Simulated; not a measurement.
# CH7FGeSi at 2 levels of theory: results, times and hardware

CH7FGeSi has 11 atoms, and is taken here as neutral and with spin multiplicity 1. A run at the r²SCAN-D4/def2-SVP level (113 basis functions) finished in 2.1 s, on 2 threads of an Arm Neoverse V1. Every run below took under ten seconds.

Neighbour distances: Ge–F 1.83 Å, Ge–C 2.04 Å, Si–H 1.46 to 1.48 Å, C–H 1.09 Å. No bond of normal length joins CH3FGe and SiH4, which come within 2.76 Å. Single points, run with an electronic-structure code. Hardware for each run: 2 threads of an Arm Neoverse V1.
- r²SCAN-D4 (def2-SVP, 113 functions; no search from other starts): 2.1 s; energy −2508.08059 hartree
- HF (STO-3G, 44 functions): 0.24 s; energy −2476.81957 hartree

No ratio is drawn from the two times, since the runs differ in settings.

The r²SCAN-D4/def2-SVP run was launched with `dft run input.yaml --threads 2 --pin off --max-ram 4350MiB --events-out events.jsonl --progress --plain --runs-dir runs`.

Times are wall-clock times, each measured once on a shared host, where other jobs can slow it. The program was a development build of December 2026, and later builds may differ in speed. Unless noted, its times include a search for a lower state from other starts. The results hold for the settings shown, and need not be converged.
